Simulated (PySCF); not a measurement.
# How long does B3LYP take for C6H9N3S?

C6H9N3S (SMILES CCc1cc(SC)nnn1) has 19 atoms, and is taken here as neutral and with spin multiplicity 1. An NMR calculation at the B3LYP/pcSseg-1 level (222 basis functions) finished in 37 s in PySCF, on 1 thread of an Arm Neoverse V1. Every run below took under a minute.

Neighbour distances include: C–S 1.74 to 1.80 Å, N–N 1.30 to 1.31 Å, C–N 1.33 to 1.35 Å, C–C 1.38 to 1.52 Å. NMR calculations, computed with PySCF 2.14.0 (with in-house routines). Settings: pcSseg-1 (222 functions); density fitting. Each run used 1 thread of an Arm Neoverse V1.
- B3LYP: 37 s; mean C shielding 92.0 ppm, mean H shielding 28.68 ppm, HOMO–LUMO gap 4.93 eV
- PBE0 (continuum solvent, benzene): 38 s; mean C shielding 97.5 ppm, mean H shielding 28.47 ppm, HOMO–LUMO gap 5.34 eV

No cost ratio is given, since the runs differ in settings.

Times are wall-clock times, each measured once on a shared host, where other jobs can slow it. Results belong to these settings; their convergence is not shown here.
